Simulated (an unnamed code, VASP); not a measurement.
# What HSE06 cost for Cs6B2Sn8Br24

The system is a supercell of composition Cs6B2Sn8Br24. A run at the HSE06 level (40 atoms, 1×1×1 shifted k mesh) took 23 s in the unnamed code, on one NVIDIA GB300 GPU and 8 threads of an Arm Neoverse V2.

Cell: 40 atoms, edges of 11.500 Å, angles of 90°, 38.02 Å³ per atom. Single point with forces, populations and analysis of states, computed with the unnamed code. Settings: plane waves to 420 eV with PAW; a 1×1×1 shifted k mesh; no spin polarisation; symmetry off. HSE06 took 23 s on one NVIDIA GB300 GPU and 8 threads of an Arm Neoverse V2. Result: gap 2.22 eV, largest force 0.187 eV/Å.

Cell: 40 atoms, edges of 11.500 Å, angles of 90°, 38.02 Å³ per atom. Its atoms' positions may differ from those above. Single point with forces, stress and fields on a grid, run with VASP 6.6.1. Settings: plane waves to 420 eV with PAW (B, Br, Cs_sv, Sn_d); a 1×1×1 shifted k mesh; no spin polarisation; symmetry off. PBEsol result: gap 1.74 eV, pressure −0.4 GPa, largest force 0.023 eV/Å.

The HSE06 run was launched with `dft run in.yaml --threads 8 --pin off --max-ram 118750MiB --runs-dir r --events-out ev --progress --plain --backend cuda --devices 0,`.

Times are wall-clock times, each measured once on a host shared with other jobs, which makes it rough. Other jobs may have used the GPU too. The times of the unnamed code are those of a development build of December 2026. Gaps lie between the cell's highest filled and lowest empty level on the k mesh. The results hold for the settings shown, and need not be converged.
